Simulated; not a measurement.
# Timings for BGeSiH7O: r²SCAN and PBE0

BGeSiH7O (SMILES BO[SiH2][GeH3]) has 11 atoms, and is taken here as neutral and with spin multiplicity 3, which need not be its ground state. A run at the PBE0/def2-TZVPD level (237 basis functions) needed 13 s, on 2 threads of an Intel Xeon 6975P-C (Granite Rapids).

Neighbour distances include: Ge–Si 2.39 Å, Si–O 1.69 Å, B–O 1.35 Å, Ge–H 1.54 Å. Single point, computed with an electronic-structure code. Settings: def2-TZVPD (237 functions); unrestricted. PBE0 took 13 s on 2 threads of an Intel Xeon 6975P-C (Granite Rapids). Result: energy −2470.18841 hartree.

Another geometry was used too. Neighbour distances include: Ge–Si 2.34 Å, Si–O 1.62 Å, B–O 1.32 Å, Ge–H 1.50 Å. Single point, run with an electronic-structure code. Settings: def2-SVP (113 functions); unrestricted; no search from other starts. r²SCAN-D4 took 2.3 s on 2 threads of an Intel Xeon 6975P-C (Granite Rapids). Result: energy −2470.11785 hartree.

The PBE0/def2-TZVPD run was launched with `dft run input.yaml --threads 2 --pin off --max-ram 4350MiB --events-out events.jsonl --progress --plain --runs-dir runs`.

Each time is the wall time of a single run on a shared host, where other jobs can slow it. The times of the program are those of a development build of December 2026. Unless noted, its times include a search for a lower state from other starts. The results hold for the settings shown, and need not be converged.
